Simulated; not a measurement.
# How long does r²SCAN take for ZnSnH3Cl?

ZnSnH3Cl has 6 atoms, and is taken here as neutral and with spin multiplicity 1. A run at the r²SCAN-D4/def2-SVP level (90 basis functions) needed 1.9 s, on 2 threads of an Intel Xeon Platinum 8259CL (Cascade Lake).

Neighbour distances: Zn–Sn 2.51 Å, Zn–Cl 2.73 Å, Sn–H 1.81 Å, Cl–H 1.27 Å. Single points, run with an electronic-structure code. Hardware for each run: 2 threads of an Intel Xeon Platinum 8259CL (Cascade Lake).

| Method | Basis | Energy (hartree) | HOMO–LUMO gap (eV) | Wall time | Notes |
| --- | --- | --- | --- | --- | --- |
| r²SCAN-D4 | def2-SVP (90 functions) | −2455.29076 | 2.37 | 1.9 s | no search from other starts; core potential |
| HF | STO-3G (57 functions) | −8176.77091 | – | 9.6 s |  |

No cost ratio is given, since the runs differ in settings.

The r²SCAN-D4/def2-SVP run was launched with `dft run input.yaml --threads 2 --pin off --max-ram 4350MiB --events-out events.jsonl --progress --plain --runs-dir runs`.

Each time is the wall time of a single run on a shared host, where other jobs can slow it. The program was a development build of December 2026, and later builds may differ in speed. Unless noted, its times include a search for a lower state from other starts. Results belong to these settings; their convergence is not shown here.
